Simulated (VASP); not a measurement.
# How long does r²SCAN take for CsPdSe3?

The system is a crystal of composition CsPdSe3. A run at the r²SCAN level (10 atoms, 4×4×4 k mesh) needed 12 min in VASP, with 1 MPI rank on an Intel Xeon 6975P-C (Granite Rapids).

Cell: 10 atoms, space group I4/mmm, edges of 7.433, 7.433 and 7.554 Å, angles of 60.5°, 60.5° and 90°, 29.98 Å³ per atom. Single points with forces and stress, run with VASP 6.6.1. Settings: a 4×4×4 k mesh; no spin polarisation.
- PBEsol (plane waves to 500 eV with PAW (Cs_sv, Pd, Se)): 3.8 min with 1 MPI rank on an Intel Xeon; no gap, pressure −1.4 GPa, largest force 1.016 eV/Å
- r²SCAN (plane waves to 520 eV with PAW (Cs_sv, Pd, Se)): 12 min with 1 MPI rank on an Intel Xeon 6975P-C (Granite Rapids); no gap, pressure 0.2 GPa, largest force 1.107 eV/Å

No cost ratio is given, since the runs differ in hardware and settings. The forces show that the atoms are well away from equilibrium. The time of r²SCAN includes a first step with PBE, which took 3.5 min.

Each step of the r²SCAN run was launched with `mpirun -np 1 vasp_std > vasp.out`.

Times are wall-clock times, each measured once on a shared host, where other jobs can slow it. Results belong to these settings; their convergence is not shown here.
